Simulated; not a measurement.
# GeSiH5OCl: results and run times by method

GeSiH5OCl has 9 atoms, and is taken here as neutral and with spin multiplicity 1. A run at the r²SCAN-D4/def2-SVP level (107 basis functions) finished in 1.2 s, on 2 threads of an Intel Xeon Gold 6455B (Sapphire Rapids).

Neighbour distances include: Ge–Cl 2.17 Å, Si–O 1.65 Å, Ge–H 1.71 Å, Si–H 1.45 to 1.46 Å. No bond of normal length joins GeHCl and SiH4O, which come within 2.30 Å. Single points, run with an electronic-structure code. Each one ran with 2 threads of an Intel Xeon Gold 6455B (Sapphire Rapids).

| Method | Basis | Energy (hartree) | HOMO–LUMO gap (eV) | Wall time | Notes |
| --- | --- | --- | --- | --- | --- |
| r²SCAN-D4 | def2-SVP (107 functions) | −2904.31192 | 3.47 | 1.2 s | no search from other starts |
| HF | STO-3G (46 functions) | −2868.70325 | – | 0.24 s |  |

No ratio is drawn from the two times, since the runs differ in settings.

The r²SCAN-D4/def2-SVP run was launched with `dft run input.yaml --threads 2 --pin off --max-ram 4350MiB --events-out events.jsonl --progress --plain --runs-dir runs`.

Each time is the wall time of a single run on a host shared with other jobs, which makes it rough. The times of the program are those of a development build of December 2026. Unless noted, its times include a search for a lower state from other starts. Results belong to these settings; their convergence is not shown here.
